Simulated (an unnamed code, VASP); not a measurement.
# CaV2O6: results and run times by method

The system is a crystal of composition CaV2O6. A relaxation of the atoms at the r²SCAN level (18 atoms, 1×1×2 shifted k mesh) finished in 78 min in VASP, with 1 MPI rank on an Intel Xeon Platinum 8488C (Sapphire Rapids).

Starting cell: 18 atoms, space group C2/m, edges of 8.006, 10.937 and 5.375 Å, angles of 43.3°, 92.4° and 67.1°, 14.18 Å³ per atom. Relaxation of the atoms, run with VASP 6.6.1. Settings: plane waves to 520 eV with PAW (Ca_sv, O, V_sv); a 1×1×2 shifted k mesh; no spin polarisation. r²SCAN took 78 min with 1 MPI rank on an Intel Xeon Platinum 8488C (Sapphire Rapids). Result: gap 3.26 eV.

The time of r²SCAN includes a first step with PBE, which took 1.9 min.

Starting cell: 9 atoms, space group C2/m, edges of 5.346, 5.346 and 7.138 Å, angles of 103.2°, 103.2° and 39.8°, 14.09 Å³ per atom. Relaxation of cell and atoms, run with the unnamed code. Settings: plane waves to 420 eV with PAW; an 8×8×4 k mesh; no spin polarisation; PBE-D3(BJ). Result: relaxed volume 14.02 Å³/atom, gap 2.78 eV.

Each step of the r²SCAN run was launched with `mpirun -np 1 vasp_std > vasp.out`.

Times are wall-clock times, each measured once on a host shared with other jobs, which makes it rough. Gaps are read on the k mesh, which can miss the band edges. The 1×1×2 mesh is coarse, and a denser one would cost more. Results belong to these settings; their convergence is not shown here.
